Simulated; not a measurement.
# What HF and r²SCAN cost for BSiN2H5

BSiN2H5 (SMILES BN=[SiH]N) has 9 atoms, and is taken here as neutral and with spin multiplicity 1. A run at the r²SCAN-D4/def2-SVP level (85 basis functions) finished in 0.93 s, on 2 threads of an AMD EPYC 7B13 (Zen 3).

Neighbour distances include: Si–N 1.62 to 1.70 Å, B–N 1.39 Å, Si–H 1.46 Å, N–H 1.00 Å. Single points, computed with an electronic-structure code. Each run used 2 threads of an AMD EPYC 7B13 (Zen 3).
- r²SCAN-D4 (def2-SVP, 85 functions; no search from other starts): 0.93 s; energy −426.56337 hartree
- HF (STO-3G, 29 functions): 0.14 s; energy −420.31945 hartree

No ratio is drawn from the two times, since the runs differ in settings.

The r²SCAN-D4/def2-SVP run was launched with `dft run input.yaml --threads 2 --pin off --max-ram 4350MiB --events-out events.jsonl --progress --plain --runs-dir runs`.

Each time is the wall time of a single run on a host shared with other jobs, which makes it rough. The times of the program are those of a development build of December 2026. Unless noted, its times include a search for a lower state from other starts. Results belong to these settings; their convergence is not shown here.
